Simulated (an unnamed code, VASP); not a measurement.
LaGaO3 at 2 levels of theory: results, times and hardware

The system is a crystal of composition LaGaO3. A run at the r²SCAN level (10 atoms, 6×6×6 k mesh) needed 68 s in the unnamed code, on 2 threads of an Arm Neoverse V1.

Cell: 10 atoms, space group R3c, edges of 5.530 Å, angles of 60.8°, 12.17 Å³ per atom. Single point with forces and stress, run with VASP 6.6.1. Settings: plane waves to 520 eV with PAW (Ga_d, La, O); a 6×6×6 k mesh; no spin polarisation; PBE with 1 MPI rank on an Intel Xeon Platinum 8488C (Sapphire Rapids). Result: gap 3.35 eV, pressure 0.3 GPa, largest force 0.049 eV/Å.

The cell is the same as above. Single point with forces, stress, Bader charges and fields on a grid, run with the unnamed code. Settings: plane waves to 500 eV with PAW; a 6×6×6 k mesh; no spin polarisation. r²SCAN took 68 s on 2 threads of an Arm Neoverse V1. Result: gap 4.05 eV, pressure −4.8 GPa, largest force 0.174 eV/Å.

The r²SCAN run was launched with:
    dft run input.yaml --threads 2 --pin off --max-ram 4096MiB --backend cpu --events-out ev --progress --plain --runs-dir out

Each time is the wall time of a single run on a shared host, where other jobs can slow it. The unnamed code was a development build of December 2026, and later builds may differ in speed. Gaps are read on the k mesh, which can miss the band edges. The results hold for the settings shown, and need not be converged.
